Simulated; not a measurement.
# Mg24CF47 at 2 levels of theory: results, times and hardware

The system is a supercell of composition Mg24CF47 with a charge of −1 per cell. A run at the HSE06 level (72 atoms, 1×1×1 shifted k mesh) finished in 25 s, on one NVIDIA GB200 GPU and 8 threads of an Arm Neoverse V2. Every run below took under a minute.

Cell: 72 atoms, edges of 9.277, 9.277 and 9.187 Å, angles of 90°, 10.98 Å³ per atom. Single point with forces, populations and analysis of states, computed with an electronic-structure code. Settings: plane waves to 420 eV with PAW; a 1×1×1 shifted k mesh; spin-polarised; symmetry off. HSE06 took 25 s on one NVIDIA GB200 GPU and 8 threads of an Arm Neoverse V2. Result: gap 2.91 eV, largest force 0.053 eV/Å, net moment 2.00 μB.

Starting cell: 72 atoms, edges of 9.277, 9.277 and 9.187 Å, angles of 90°, 10.98 Å³ per atom. Its atoms' positions may differ from those above. Relaxation of the atoms, computed with an electronic-structure code. Further output: populations. Settings: plane waves to 420 eV with PAW; a 1×1×1 shifted k mesh; no spin polarisation; symmetry off. PBEsol took 5.0 s on one NVIDIA GB200 GPU and 8 threads of an Arm Neoverse V2. Result: gap 0.14 eV.

The HSE06 run was launched with `dft run in.yaml --threads 8 --pin off --max-ram 118750MiB --runs-dir r --events-out ev --progress --plain --backend cuda --devices 0, --max-vram 170GiB`.

Times are wall-clock times, each measured once on a host shared with other jobs, which makes it rough. Other jobs may have used the GPU too. The program was a development build of December 2026, and later builds may differ in speed. With spin, its times can include a search for a lower state. Gaps lie between the cell's highest filled and lowest empty level on the k mesh. The results hold for the settings shown, and need not be converged.
